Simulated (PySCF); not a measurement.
# C4H7NO2Se: results and run times by method

C4H7NO2Se (SMILES CC(C#N)[Se](C)(=O)=O) has 15 atoms, and is taken here as neutral and with spin multiplicity 1. An NMR calculation at the PBE0/pcSseg-1 level (195 basis functions) finished in 52 s in PySCF, on 1 thread of an Intel Xeon Platinum 8259CL (Cascade Lake).

Neighbour distances include: Se–O 1.57 to 1.58 Å, C–Se 1.93 to 1.99 Å, C–N 1.14 Å, C–C 1.43 to 1.52 Å. NMR calculations, computed with PySCF 2.14.0 (with in-house routines). Settings: pcSseg-1 (195 functions); density fitting. Each run used 1 thread of an Intel Xeon Platinum 8259CL (Cascade Lake).

| Method | Mean C shielding (ppm) | Mean H shielding (ppm) | HOMO–LUMO gap (eV) | Wall time | Notes |
| --- | --- | --- | --- | --- | --- |
| OPBE | 132.8 | 28.96 | 4.97 | 83 s |  |
| PBE0 | 130.6 | 29.04 | 7.39 | 52 s | also field gradients |

No ratio is drawn from the two times, since the runs differ in settings.

Times are wall-clock times, each measured once on a host shared with other jobs, which makes it rough. Results belong to these settings; their convergence is not shown here.
